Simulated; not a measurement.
# Timings for MnPd3: PBE, r²SCAN and more

The system is a crystal of composition MnPd3. A run at the r²SCAN level (8 atoms, 8×8×8 k mesh) needed 88 s, on 2 threads of an Arm Neoverse V1. Every run below took under five minutes.

Cell: 8 atoms, space group I4/mmm, edges of 8.227 Å, angles of 152.5°, 152.5° and 39.3°, 14.83 Å³ per atom. Single points with forces and stress, run with an electronic-structure code.
- PBE (plane waves to 420 eV with PAW; 6×6×6 mesh; spin-polarised; also populations): 16 s on 4 threads of an Intel Xeon Platinum 8375C (Ice Lake); no gap, pressure 3.3 GPa, largest force 0.105 eV/Å, net moment 9.12 μB
- PBEsol (plane waves to 420 eV with PAW; 4×4×6 mesh; no spin polarisation; also fields on a grid): 14 s on 2 threads of an Arm Neoverse V2; no gap, pressure −15.8 GPa, largest force 0.265 eV/Å
- r²SCAN (plane waves to 500 eV with PAW (an earlier set); 8×8×8 mesh; no spin polarisation): 88 s on 2 threads of an Arm Neoverse V1; no gap, pressure −11.8 GPa, largest force 0.362 eV/Å

No ratio to PBE is drawn for r²SCAN, since the runs differ in hardware and settings.

The r²SCAN run was launched with `dft run input.yaml --threads 2 --pin off --max-ram 5632MiB --backend cpu --events-out ev --progress --plain --runs-dir out`.

Each time is the wall time of a single run on a shared host, where other jobs can slow it. The times of the program are those of a development build of December 2026. Results belong to these settings; their convergence is not shown here.
